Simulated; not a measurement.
# How long does PBE0 take for CH3ClSi2?

CH3ClSi2 (SMILES [SiH3][Si]#CCl) has 7 atoms, and is taken here as neutral and with spin multiplicity 1. A geometry optimisation at the PBE0-D4/def2-TZVP level (160 basis functions) took 2.2 min, on 2 threads of an Arm Neoverse V2.

Neighbour distances at the start: Si–Si 2.28 Å, C–Cl 1.71 Å, Si–C 1.72 Å, Si–H 1.47 Å. Geometry optimisation, run with an electronic-structure code. Settings: def2-TZVP (160 functions). PBE0-D4 took 2.2 min on 2 threads of an Arm Neoverse V2. Result: energy −1078.62244 hartree, dipole 1.54 D.

Neighbour distances at the start: Si–Si 1.83 Å, C–Cl 1.77 Å, Si–C 1.65 Å, Si–H 1.49 Å. Geometry optimisation, computed with an electronic-structure code. Settings: def2-SVP (83 functions). PBE-D4 took 30 s on 2 threads of an Intel Xeon 6975P-C (Granite Rapids). Result: energy −1078.12400 hartree, dipole 1.32 D.

The PBE0-D4/def2-TZVP run was launched with `dft run in.yaml --threads 2 --pin off --events-out ev --progress --plain --max-ram 4352MiB`.

Times are wall-clock times, each measured once on a shared host, where other jobs can slow it. The program was a development build of December 2026, and later builds may differ in speed. Unless noted, its times include a search for a lower state from other starts. Results belong to these settings; their convergence is not shown here.
